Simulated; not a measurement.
# What PBE and CCSD(T) cost for C2H9NSi

C2H9NSi has 13 atoms, and is taken here as neutral and with spin multiplicity 1. A run at the CCSD(T)/def2-TZVPP level (261 basis functions) needed 99 s, on 4 threads of a virtual AMD Turin.

Neighbour distances include: Si–N 1.63 Å, Si–C 1.85 to 1.86 Å, Si–H 1.66 Å, N–H 1.01 Å. No bond of normal length joins C2H8NSi and H, which come within 0.95 Å. The geometry comes from a search for a transition state. Single points, computed with an electronic-structure code. Each run used 4 threads of a virtual AMD Turin.

| Method | Basis | Energy (hartree) | Correlation energy (hartree) | HOMO–LUMO gap (eV) | Wall time | Notes |
| --- | --- | --- | --- | --- | --- | --- |
| BLYP-D4 | def2-TZVPP (261 functions) | −425.81514 | – | – | 2.6 s |  |
| PBE-D4 | def2-TZVPP (261 functions) | −425.54588 | – | – | 2.8 s |  |
| B97M-V | def2-TZVPP (261 functions) | −425.79306 | – | – | 8.5 s |  |
| r²SCAN-D4 | def2-TZVPP (261 functions) | −425.76715 | – | – | 4.2 s |  |
| HF | STO-3G (33 functions) | −419.16126 | – | – | 0.25 s |  |
| B3LYP-D4 | def2-TZVPP (261 functions) | −425.91562 | – | – | 3.6 s |  |
| PBE0-D4 | def2-TZVPP (261 functions) | −425.58851 | – | 6.09 | 3.0 s |  |
| ωB97M-V | def2-TZVPP (261 functions) | −425.76559 | – | – | 7.0 s |  |
| PBE-QIDH | def2-TZVPP (261 functions) | −425.47612 | – | – | 6.5 s | 8 frozen orbitals |
| MP2 | def2-QZVPP (511 functions) | −425.12317 | −0.77749 | – | 24 s | 8 frozen orbitals |
| RPA@PBE | def2-TZVPP (261 functions) | −425.51620 | −1.23568 | – | 9.5 s | 8 frozen orbitals |
| CCSD(T) | def2-TZVPP (261 functions) | −425.13303 | −0.80405 | – | 99 s | 8 frozen orbitals |

At the same numerical settings on the same kind of machine, PBE-QIDH/def2-TZVPP took about 2.4 times as long as PBE-D4/def2-TZVPP, RPA@PBE/def2-TZVPP about 3.4 times and CCSD(T)/def2-TZVPP about 36 times. No ratio to PBE-D4/def2-TZVPP is drawn for MP2/def2-QZVPP, since the runs differ in settings.

The CCSD(T)/def2-TZVPP run was launched with `dft run in.yaml --threads 4 --pin off --events-out ev --progress --plain --max-ram 9574MiB`.

Times are wall-clock times, each measured once on a host shared with other jobs, which makes it rough. The times of the program are those of a development build of December 2026. Unless noted, its times include a search for a lower state from other starts. Results belong to these settings; their convergence is not shown here.
